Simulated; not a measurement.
C2H9GeO2 at 4 levels of theory: results, times and hardware

C2H9GeO2 (SMILES C[CH2][GeH]([OH])[OH2+]) has 14 atoms, and is taken here with a charge of +1 and with spin multiplicity 1. A run at the CCSD(T)/def2-SVP level (133 basis functions) finished in 59 s, on 2 threads of an Intel Xeon at 2.5 GHz (Skylake/Cascade Lake).

Neighbour distances include: Ge–O 1.74 to 2.04 Å, Ge–C 1.91 Å, C–C 1.52 Å, Ge–H 1.53 Å. Single points, computed with an electronic-structure code. Each one ran with 2 threads of an Intel Xeon at 2.5 GHz (Skylake/Cascade Lake).

Method   Basis                       Energy (hartree)  Correlation energy (hartree)  HOMO–LUMO gap (eV)  Wall time  Notes
PBE0     def2-SVPD (196 functions)   −2307.92976       –                             7.98                18 s       also forces
MP2      def2-TZVPP (298 functions)  −2307.07387       −1.09065                      –                   27 s       13 frozen orbitals
CCSD(T)  def2-SVP (133 functions)    −2306.39829       −0.96113                      –                   59 s       13 frozen orbitals

No ratio to PBE0/def2-SVPD is drawn for MP2/def2-TZVPP or CCSD(T)/def2-SVP, since the runs differ in settings.

Another geometry was used too. Neighbour distances include: Ge–O 1.69 to 2.22 Å, Ge–C 2.02 Å, C–C 1.52 Å, Ge–H 1.52 Å. Single point, run with an electronic-structure code. Settings: def2-SVP (133 functions); no search from other starts. r²SCAN-D4 took 4.8 s on 2 threads of an Intel Xeon at 2.5 GHz (Skylake/Cascade Lake). Result: energy −2308.28509 hartree.

The CCSD(T)/def2-SVP run was launched with:
    dft run input.yaml --threads 2 --pin off --max-ram 4350MiB --events-out events.jsonl --progress --plain --runs-dir runs

Times are wall-clock times, each measured once on a shared host, where other jobs can slow it. The program was a development build of December 2026, and later builds may differ in speed. Unless noted, its times include a search for a lower state from other starts. The results hold for the settings shown, and need not be converged.
